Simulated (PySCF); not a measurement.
# C5H7BF2GaN: results and run times by method

C5H7BF2GaN (SMILES FB(F)c1ccc[n+]([GaH3-])c1) has 17 atoms, and is taken here as neutral and with spin multiplicity 1. An NMR calculation at the PBE0/pcSseg-1 level (229 basis functions) took 70 s in PySCF, on 1 thread of an Intel Xeon at 2.7 GHz. Every run below took under five minutes.

Neighbour distances include: Ga–N 2.13 Å, B–F 1.32 Å, C–N 1.33 to 1.34 Å, C–C 1.39 to 1.40 Å. NMR calculations, computed with PySCF 2.14.0 (with in-house routines). Settings: pcSseg-1 (229 functions); density fitting. Each one ran with 1 thread of an Intel Xeon at 2.7 GHz.

| Method | Mean C shielding (ppm) | Mean H shielding (ppm) | HOMO–LUMO gap (eV) | Wall time | Notes |
| --- | --- | --- | --- | --- | --- |
| PBE0 | 37.2 | 24.36 | 5.84 | 70 s | continuum solvent, water |
| ωB97X-D | 37.1 | 24.42 | 8.38 | 89 s |  |

No ratio is drawn from the two times, since the runs differ in settings.

Each time is the wall time of a single run on a host shared with other jobs, which makes it rough. The results hold for the settings shown, and need not be converged.
